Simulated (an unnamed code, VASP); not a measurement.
# How long does r²SCAN take for Si2O2Cl?

The system is a crystal of composition Si2O2Cl. A relaxation of cell and atoms at the r²SCAN level (5 atoms, 14×14×14 k mesh) needed 3.5 h in VASP, with 1 MPI rank on an AMD EPYC (Zen 5).

Starting cell: 5 atoms, space group I4/mmm, edges of 6.123 Å, angles of 147.8°, 147.8° and 46.2°, 12.99 Å³ per atom. Relaxation of cell and atoms, run with VASP 6.6.1. Settings: plane waves to 660 eV with PAW (Cl, O, Si); a 14×14×14 k mesh; no spin polarisation. r²SCAN took 3.5 h with 1 MPI rank on an AMD EPYC (Zen 5). Result: relaxed volume 12.95 Å³/atom, no gap.

The time of r²SCAN includes a first relaxation with PBE, which took 47 min.

Starting cell: 5 atoms, space group I4/mmm, edges of 6.180 Å, angles of 146.2°, 146.2° and 48.5°, 14.54 Å³ per atom. Relaxation of cell and atoms, run with the unnamed code. Settings: plane waves to 420 eV with PAW; an 8×8×8 k mesh; no spin polarisation; PBEsol. Result: relaxed volume 12.56 Å³/atom, no gap.

Each step of the r²SCAN run was launched with `mpirun -np 1 vasp_std > vasp.out`.

Each time is the wall time of a single run on a host shared with other jobs, which makes it rough. The unnamed code was a development build of December 2026. The results hold for the settings shown, and need not be converged.
